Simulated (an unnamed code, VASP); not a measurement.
What r²SCAN cost for TlAl3N4

The system is a crystal of composition TlAl3N4. A relaxation of cell and atoms at the r²SCAN level (8 atoms, 6×8×6 k mesh) finished in 38 min in VASP, with 1 MPI rank on an Intel Xeon.

Starting cell: 8 atoms, space group Pm, edges of 5.277, 3.208 and 5.644 Å, angles of 90°, 90.6° and 90°, 11.94 Å³ per atom. Relaxation of cell and atoms, run with VASP 6.6.1. Settings: plane waves to 660 eV with PAW (Al, N, Tl_d); a 6×8×6 k mesh; no spin polarisation. r²SCAN took 38 min with 1 MPI rank on an Intel Xeon. Result: relaxed volume 11.94 Å³/atom, gap 1.33 eV.

The time of r²SCAN includes a first relaxation with PBE, which took 12 min.

Starting cell: 8 atoms, space group Pm, edges of 5.272, 3.211 and 5.634 Å, angles of 90°, 90.6° and 90°, 11.92 Å³ per atom. Relaxation of cell and atoms, computed with the unnamed code. Settings: plane waves to 420 eV with PAW; a 6×8×6 k mesh; no spin polarisation; PBEsol. Result: relaxed volume 11.95 Å³/atom, gap 0.97 eV.

Each step of the r²SCAN run was launched with:
    mpirun -np 1 vasp_std > vasp.out

Times are wall-clock times, each measured once on a host shared with other jobs, which makes it rough. Gaps are read on the k mesh, which can miss the band edges. Results belong to these settings; their convergence is not shown here.
